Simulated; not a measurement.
# How long does HSE06 take for K6Nb8Ga2O24?

The system is a supercell of composition K6Nb8Ga2O24. A run at the HSE06 level (40 atoms, 1×1×1 shifted k mesh) needed 92 s, on 8 threads of an Arm Neoverse V1. Every run below took under five minutes.

Cell: 40 atoms, edges of 7.973 Å, angles of 90°, 12.67 Å³ per atom. Single points with forces, populations and analysis of states, computed with an electronic-structure code. Settings: a 1×1×1 shifted k mesh; no spin polarisation; symmetry off. Each one ran with 8 threads of an Arm Neoverse V1.
- r²SCAN (plane waves to 500 eV with PAW): 16 s; gap 2.40 eV, largest force 0.112 eV/Å
- HSE06 (plane waves to 420 eV with PAW): 92 s; gap 3.07 eV, largest force 0.306 eV/Å

No ratio is drawn from the two times, since the runs differ in settings.

The HSE06 run was launched with `dft run in.yaml --threads 8 --pin off --max-ram 13300MiB --runs-dir r --events-out ev --progress --plain`.

Each time is the wall time of a single run on a shared host, where other jobs can slow it. The program was a development build of December 2026, and later builds may differ in speed. Gaps lie between the cell's highest filled and lowest empty level on the k mesh. The 1×1×1 mesh is coarse, and a denser one would cost more. The results hold for the settings shown, and need not be converged.
